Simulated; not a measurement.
# C3H8AlF2N at 2 levels of theory: results, times and hardware

C3H8AlF2N (SMILES CC[N](C)[Al]([F])[F]) has 15 atoms, and is taken here as neutral and with spin multiplicity 3, which need not be its ground state. A run at the BHLYP/6-31++G** level (178 basis functions) needed 17 s, on 4 threads of an Intel Xeon Platinum 8488C (Sapphire Rapids). Every run below took under a minute.

Neighbour distances include: Al–F 1.64 Å, Al–N 1.76 Å, C–N 1.45 Å, C–C 1.51 Å. Single point, computed with an electronic-structure code. Settings: def2-SVP (142 functions); restricted open-shell. PBEsol-D3(BJ) took 13 s on 4 threads of an Intel Xeon Platinum 8488C (Sapphire Rapids). Result: energy −613.28913 hartree.

Another geometry was used too. Neighbour distances include: Al–F 1.48 to 1.86 Å, Al–N 1.61 Å, C–N 1.58 Å, C–C 1.49 Å. No bond of normal length joins C2H5AlF2N and CH3, which come within 1.89 Å. The geometry need not be a minimum. Single point, computed with an electronic-structure code. Settings: 6-31++G** (178 functions); restricted open-shell. BHLYP took 17 s on 4 threads of an Intel Xeon Platinum 8488C (Sapphire Rapids). Result: energy −615.48024 hartree.

The BHLYP/6-31++G** run was launched with `dft run in.yaml --threads 4 --pin off --events-out ev --progress --plain --max-ram 11315MiB`.

Times are wall-clock times, each measured once on a host shared with other jobs, which makes it rough. The times of the program are those of a development build of December 2026. Unless noted, its times include a search for a lower state from other starts. Results belong to these settings; their convergence is not shown here.
